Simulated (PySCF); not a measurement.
# What B97-2 and B3LYP cost for C5H6O2SeSi

C5H6O2SeSi (SMILES O=c1cc([SiH3])oc([SeH])c1) has 15 atoms, and is taken here as neutral and with spin multiplicity 1. A run at the B3LYP/def2-SVP level (178 basis functions) took 12 s in PySCF, on 1 thread of an AMD EPYC 7B13 (Zen 3). Every run below took under a minute.

Neighbour distances include: C–Se 1.91 Å, Si–C 1.90 Å, C–O 1.22 to 1.36 Å, C–C 1.34 to 1.46 Å. NMR calculation, computed with PySCF 2.14.0 (with in-house routines). Settings: pcSseg-1 (214 functions); density fitting; continuum solvent, benzene. B97-2 took 32 s on 1 thread of an AMD EPYC 7B13 (Zen 3). Result: mean C shielding 31.8 ppm, mean H shielding 26.84 ppm, HOMO–LUMO gap 5.29 eV.

The geometry is the same as above. Single point, run with PySCF 2.14.0 (with in-house routines). Settings: def2-SVP (178 functions); density fitting; continuum solvent, benzene. B3LYP took 12 s on 1 thread of an AMD EPYC 7B13 (Zen 3). Result: energy −3035.01177 hartree, HOMO–LUMO gap 5.18 eV, dipole 3.92 D.

Times are wall-clock times, each measured once on a host shared with other jobs, which makes it rough. The results hold for the settings shown, and need not be converged.
